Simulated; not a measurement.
# The cost of calculations on BSiNH3F

BSiNH3F (SMILES B=[NH+][SiH]F) has 7 atoms, and is taken here with a charge of +1 and with spin multiplicity 2. A run at the r²SCAN-D4/def2-SVP level (75 basis functions) took 3.3 s, on 1 thread of an Intel Xeon 6975P-C (Granite Rapids).

Neighbour distances include: Si–F 1.59 Å, Si–N 1.85 Å, B–N 1.30 Å, Si–H 1.44 Å. Single points, run with an electronic-structure code. Settings: unrestricted. Hardware for each run: 1 thread of an Intel Xeon 6975P-C (Granite Rapids).

| Method | Basis | Energy (hartree) | Wall time | Notes |
| --- | --- | --- | --- | --- |
| r²SCAN-D4 | def2-SVP (75 functions) | −470.12405 | 3.3 s | no search from other starts |
| HF | STO-3G (27 functions) | −463.31347 | 0.16 s |  |

No ratio is drawn from the two times, since the runs differ in settings.

The r²SCAN-D4/def2-SVP run was launched with `dft run input.yaml --threads 1 --pin off --max-ram 2610MiB --events-out events.jsonl --progress --plain --runs-dir runs`.

Each time is the wall time of a single run on a shared host, where other jobs can slow it. The program was a development build of December 2026, and later builds may differ in speed. Unless noted, its times include a search for a lower state from other starts. Results belong to these settings; their convergence is not shown here.
